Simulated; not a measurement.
# The cost of calculations on CH6BClOSi

CH6BClOSi (SMILES BOC[SiH2]Cl) has 11 atoms, and is taken here as neutral and with spin multiplicity 1. A run at the CCSD(T)/def2-TZVPP level (261 basis functions) needed 2.1 min, on 4 threads of an Arm Neoverse V2. Every run below took under five minutes.

Neighbour distances include: Si–Cl 2.06 Å, Si–C 1.89 Å, C–O 1.42 Å, B–O 1.34 Å. Single points, computed with an electronic-structure code. Each one ran with 4 threads of an Arm Neoverse V2.

| Method | Basis | Energy (hartree) | Correlation energy (hartree) | HOMO–LUMO gap (eV) | Dipole (D) | Wall time | Notes |
| --- | --- | --- | --- | --- | --- | --- | --- |
| PBE-D4 | def2-TZVPP (261 functions) | −891.11138 | – | 5.63 | 0.46 | 2.1 s | also forces |
| r²SCAN-D4 | def2-TZVPP (261 functions) | −891.49218 | – | 6.28 | 0.44 | 4.2 s | also forces |
| PBE0-D4 | def2-TZVPP (261 functions) | −891.19279 | – | 7.92 | – | 2.6 s |  |
| ωB97M-V | def2-TZVPP (261 functions) | −891.52280 | – | 12.02 | 0.43 | 9.5 s | also forces |
| ωB97X-V | def2-TZVPP (261 functions) | −891.47506 | – | 12.44 | – | 7.0 s |  |
| B2PLYP | def2-TZVPP (261 functions) | −891.26554 | – | – | – | 4.6 s | 13 frozen orbitals |
| MP2 | def2-QZVPP (491 functions) | −890.41249 | −0.88472 | – | – | 18 s | 13 frozen orbitals |
| CCSD(T) | def2-TZVPP (261 functions) | −890.40787 | −0.90891 | – | – | 2.1 min | 13 frozen orbitals |

With matching settings and hardware, r²SCAN-D4/def2-TZVPP took about 1.9 times as long as PBE-D4/def2-TZVPP, and ωB97M-V/def2-TZVPP about 4.4 times. No ratio to PBE-D4/def2-TZVPP is drawn for the other higher levels, since the runs differ in settings.

The CCSD(T)/def2-TZVPP run was launched with `dft run in.yaml --threads 4 --pin off --events-out ev --progress --plain --max-ram 10444MiB`.

Each time is the wall time of a single run on a host shared with other jobs, which makes it rough. The program was a development build of December 2026, and later builds may differ in speed. Unless noted, its times include a search for a lower state from other starts. The results hold for the settings shown, and need not be converged.
